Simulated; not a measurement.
# What HF and r²SCAN cost for CH3AlCa

CH3AlCa has 6 atoms, and is taken here as neutral and with spin multiplicity 1. A run at the r²SCAN-D4/def2-SVP level (71 basis functions) took 2.3 s, on 2 threads of an Intel Xeon at 2.7 GHz. Every run below took under ten seconds.

Neighbour distances: Ca–Al 2.99 Å, Ca–C 2.24 Å, Al–C 1.87 Å, Al–H 1.67 Å. No bond of normal length joins CHAlCa, H and H, which come within 0.97 Å. Single points, computed with an electronic-structure code. Hardware for each run: 2 threads of an Intel Xeon at 2.7 GHz.
- r²SCAN-D4 (def2-SVP, 71 functions; no search from other starts): 2.3 s; energy −959.41927 hartree
- HF (STO-3G, 30 functions): 0.37 s; energy −947.73421 hartree

No cost ratio is given, since the runs differ in settings.

The r²SCAN-D4/def2-SVP run was launched with `dft run input.yaml --threads 2 --pin off --max-ram 4350MiB --events-out events.jsonl --progress --plain --runs-dir runs`.

Times are wall-clock times, each measured once on a host shared with other jobs, which makes it rough. The program was a development build of December 2026, and later builds may differ in speed. Unless noted, its times include a search for a lower state from other starts. The results hold for the settings shown, and need not be converged.
